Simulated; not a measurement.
# How long does CCSD(T) take for C2H5NSi?

C2H5NSi (SMILES NC1=C[SiH2]1) has 9 atoms, and is taken here as neutral and with spin multiplicity 1. A run at the CCSD(T)/def2-TZVPP level (205 basis functions) took 62 s, on 2 threads of an Arm Neoverse V1. Every run below took under five minutes.

Neighbour distances include: Si–C 1.79 to 1.81 Å, C–N 1.35 Å, C–C 1.34 Å, Si–H 1.49 Å. Single points, run with an electronic-structure code. Each one ran with 2 threads of an Arm Neoverse V1.

| Method | Basis | Energy (hartree) | Correlation energy (hartree) | HOMO–LUMO gap (eV) | Dipole (D) | Wall time | Notes |
| --- | --- | --- | --- | --- | --- | --- | --- |
| BLYP-D4 | def2-TZVPP (205 functions) | −423.41709 | – | 4.67 | – | 2.2 s |  |
| revPBE-D4 | def2-TZVPP (205 functions) | −423.38368 | – | 4.77 | – | 2.2 s |  |
| B97M-V | def2-TZVPP (205 functions) | −423.38098 | – | 5.17 | – | 9.5 s |  |
| r²SCAN-D4 | def2-TZVPP (205 functions) | −423.35631 | – | 5.27 | 2.21 | 5.5 s | also forces |
| HSE06-D4 | def2-TZVPP (205 functions) | −423.16941 | – | 5.90 | – | 3.4 s |  |
| PBE0-D4 | def2-TZVPP (205 functions) | −423.18382 | – | 6.67 | – | 3.0 s |  |
| ωB97X-V | def2-TZVPP (205 functions) | −423.37072 | – | 10.87 | – | 8.5 s |  |
| PBE-QIDH | def2-TZVPP (205 functions) | −423.06874 | – | – | – | 6.0 s | 8 frozen orbitals |
| MP2 | def2-QZVPP (391 functions) | −422.72469 | −0.68923 | – | – | 20 s | 8 frozen orbitals |
| RPA@PBE | def2-TZVPP (205 functions) | −423.04525 | −1.07063 | – | – | 5.5 s | 8 frozen orbitals |
| CCSD(T) | def2-TZVPP (205 functions) | −422.72726 | −0.70694 | – | – | 62 s | 8 frozen orbitals |

On like hardware and at like settings, PBE-QIDH/def2-TZVPP took about 2.8 times as long as BLYP-D4/def2-TZVPP, RPA@PBE/def2-TZVPP about 2.6 times and CCSD(T)/def2-TZVPP about 28 times. No ratio to BLYP-D4/def2-TZVPP is drawn for r²SCAN-D4/def2-TZVPP or MP2/def2-QZVPP, since the runs differ in settings.

The CCSD(T)/def2-TZVPP run was launched with `dft run in.yaml --threads 2 --pin off --events-out ev --progress --plain --max-ram 4352MiB`.

Each time is the wall time of a single run on a shared host, where other jobs can slow it. The times of the program are those of a development build of December 2026. Unless noted, its times include a search for a lower state from other starts. The results hold for the settings shown, and need not be converged.
